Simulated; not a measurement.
# What PBE and r²SCAN cost for Nb3MoS8

The system is a crystal of composition Nb3MoS8. A run at the r²SCAN level (12 atoms, 12×12×2 k mesh) needed 3.9 min, on 4 threads of an Intel Xeon at 2.5 GHz (Skylake/Cascade Lake). Every run below took under five minutes.

Cell: 12 atoms, space group P-6m2, edges of 3.308, 3.308 and 29.509 Å, angles of 90°, 90° and 120°, 23.31 Å³ per atom. Single points with forces and stress, computed with an electronic-structure code. Settings: no spin polarisation. Hardware for each run: 4 threads of an Intel Xeon at 2.5 GHz (Skylake/Cascade Lake).
- PBE (plane waves to 420 eV with PAW; 6×6×1 mesh): 7.4 s; no gap, pressure 0.1 GPa, largest force 0.018 eV/Å
- r²SCAN (plane waves to 500 eV with PAW; 12×12×2 mesh; also bands on a path, DOS, populations and fields on a grid): 3.9 min; no gap, pressure −0.7 GPa, largest force 0.174 eV/Å

No ratio is drawn from the two times, since the runs differ in settings.

The r²SCAN run was launched with `dft run input.yaml --threads 4 --pin off --max-ram 8192MiB --backend cpu --events-out ev --progress --plain --runs-dir out`.

Each time is the wall time of a single run on a host shared with other jobs, which makes it rough. The program was a development build of December 2026, and later builds may differ in speed. The results hold for the settings shown, and need not be converged.
